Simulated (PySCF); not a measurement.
How long does PBE0 take for C16H12?

C16H12 (SMILES C1=CC=C2C=CC=c3ccccc3=C2C=C1) has 28 atoms, and is taken here as neutral and with spin multiplicity 1. An NMR calculation at the PBE0/pcSseg-2 level (744 basis functions) finished in 2.7 min in PySCF, on 2 threads of an Intel Xeon Platinum 8259CL (Cascade Lake). Every run below took under five minutes.

Neighbour distances: C–C 1.35 to 1.47 Å, C–H 1.09 to 1.10 Å. NMR calculations, run with PySCF 2.14.0 (with in-house routines). Settings: pcSseg-2 (744 functions); density fitting. Each run used 2 threads of an Intel Xeon Platinum 8259CL (Cascade Lake).

Method  Mean C shielding (ppm)  Mean H shielding (ppm)  HOMO–LUMO gap (eV)  Wall time
PBE0    41.2                    25.03                   2.74                2.7 min
WP04    30.2                    25.78                   2.02                3.0 min

No ratio is drawn from the two times, since the runs differ in settings.

Each time is the wall time of a single run on a shared host, where other jobs can slow it. Results belong to these settings; their convergence is not shown here.
